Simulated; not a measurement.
# How long does PBE0 take for C2H10SiSn?

C2H10SiSn (SMILES C[SiH](C)[SnH3]) has 14 atoms, and is taken here as neutral and with spin multiplicity 3, which need not be its ground state. A run at the PBE0/def2-SVPD level (176 basis functions) finished in 43 s, on 2 threads of an Arm Neoverse V2. Every run below took under a minute.

Neighbour distances include: Sn–Si 2.57 Å, Si–C 1.89 Å, Sn–H 1.72 Å, Si–H 1.50 Å. Single point, run with an electronic-structure code. Settings: def2-SVPD (176 functions); unrestricted; core potential. PBE0 took 43 s on 2 threads of an Arm Neoverse V2. Result: energy −585.43824 hartree.

Another geometry was used too. Neighbour distances include: Sn–Si 2.54 Å, Si–C 1.89 Å, Sn–H 1.68 Å, Si–H 1.47 Å. Single point, run with an electronic-structure code. Settings: def2-SVP (122 functions); unrestricted; no search from other starts; core potential. r²SCAN-D4 took 7.8 s on 2 threads of an Arm Neoverse V2. Result: energy −585.63815 hartree.

The PBE0/def2-SVPD run was launched with `dft run input.yaml --threads 2 --pin off --max-ram 4350MiB --events-out events.jsonl --progress --plain --runs-dir runs`.

Times are wall-clock times, each measured once on a host shared with other jobs, which makes it rough. The program was a development build of December 2026, and later builds may differ in speed. Unless noted, its times include a search for a lower state from other starts. Results belong to these settings; their convergence is not shown here.
